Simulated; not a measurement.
# What PBE and CCSDT(Q) cost for BGeHO

BGeHO has 4 atoms, and is taken here as neutral and with spin multiplicity 5, which need not be its ground state. A run at the CCSDT(Q)/cc-pVDZ level (60 basis functions) finished in 2.3 min, on 1 thread of an Arm Neoverse V1. Every run below took under five minutes.

Neighbour distances: Ge–O 1.62 Å, B–Ge 1.88 Å, B–H 1.18 Å. Single points, run with an electronic-structure code. Settings: unrestricted. Hardware for each run: 1 thread of an Arm Neoverse V1.

| Method | Basis | Energy (hartree) | Correlation energy (hartree) | Wall time | Notes |
| --- | --- | --- | --- | --- | --- |
| PBE | cc-pVDZ (60 functions) | −2176.90378 | – | 19 s |  |
| r²SCAN | cc-pVDZ (60 functions) | −2177.28248 | – | 55 s |  |
| HF | cc-pVDZ (60 functions) | −2175.22192 | – | 7.5 s |  |
| B3LYP | cc-pVDZ (60 functions) | −2177.38320 | – | 20 s |  |
| PBE0 | cc-pVDZ (60 functions) | −2176.96461 | – | 9.0 s |  |
| ωB97M-V | cc-pVDZ (60 functions) | −2177.18429 | – | 42 s |  |
| B2PLYP | cc-pVDZ (60 functions) | −2176.82239 | – | 19 s | 16 frozen orbitals |
| MP2 | STO-3G (29 functions) | −2150.34271 | −0.05905 | 0.60 s | 11 frozen orbitals; no search from other starts; also forces |
| RPA@PBE | cc-pVDZ (60 functions) | −2175.66370 | −0.49017 | 25 s | 16 frozen orbitals |
| CCSD(T) | cc-pVDZ (60 functions) | −2175.52178 | −0.29986 | 33 s | 16 frozen orbitals |
| CCSDT(Q) | cc-pVDZ (60 functions) | −2175.52437 | −0.30245 | 2.3 min | 16 frozen orbitals |

No ratio to PBE/cc-pVDZ is drawn for the higher levels, because of different settings or searches for a lower state. CCSDT(Q)/cc-pVDZ lies 2.59 millihartree below CCSD(T)/cc-pVDZ. The T1 diagnostic reaches 0.048, so coupled cluster is less dependable here than usual.

The CCSDT(Q)/cc-pVDZ run was launched with `dft run in.yaml --threads 1 --pin off --events-out ev --progress --plain --max-ram 2393MiB`.

Times are wall-clock times, each measured once on a shared host, where other jobs can slow it. The times of the program are those of a development build of December 2026. Unless noted, its times include a search for a lower state from other starts. Results belong to these settings; their convergence is not shown here.
